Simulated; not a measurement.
# C2H10GeSSi: results and run times by method

C2H10GeSSi (SMILES C[S][GeH2][CH2][SiH3]) has 15 atoms, and is taken here as neutral and with spin multiplicity 1. A run at the r²SCAN-D4/def2-SVP level (146 basis functions) needed 2.1 s, on 4 threads of an Arm Neoverse V1. Every run below took under ten seconds.

Neighbour distances include: Ge–S 2.22 Å, Ge–C 1.97 Å, C–S 1.82 Å, Si–C 1.90 Å. Single points, computed with an electronic-structure code. Hardware for each run: 4 threads of an Arm Neoverse V1.

| Method | Basis | Energy (hartree) | Wall time | Notes |
| --- | --- | --- | --- | --- |
| r²SCAN-D4 | def2-SVP (146 functions) | −2846.28615 | 2.1 s | no search from other starts |
| HF | STO-3G (56 functions) | −2811.23183 | 0.24 s |  |

No cost ratio is given, since the runs differ in settings.

The r²SCAN-D4/def2-SVP run was launched with `dft run input.yaml --threads 4 --pin off --max-ram 7830MiB --events-out events.jsonl --progress --plain --runs-dir runs`.

Each time is the wall time of a single run on a host shared with other jobs, which makes it rough. The times of the program are those of a development build of December 2026. Unless noted, its times include a search for a lower state from other starts. Results belong to these settings; their convergence is not shown here.
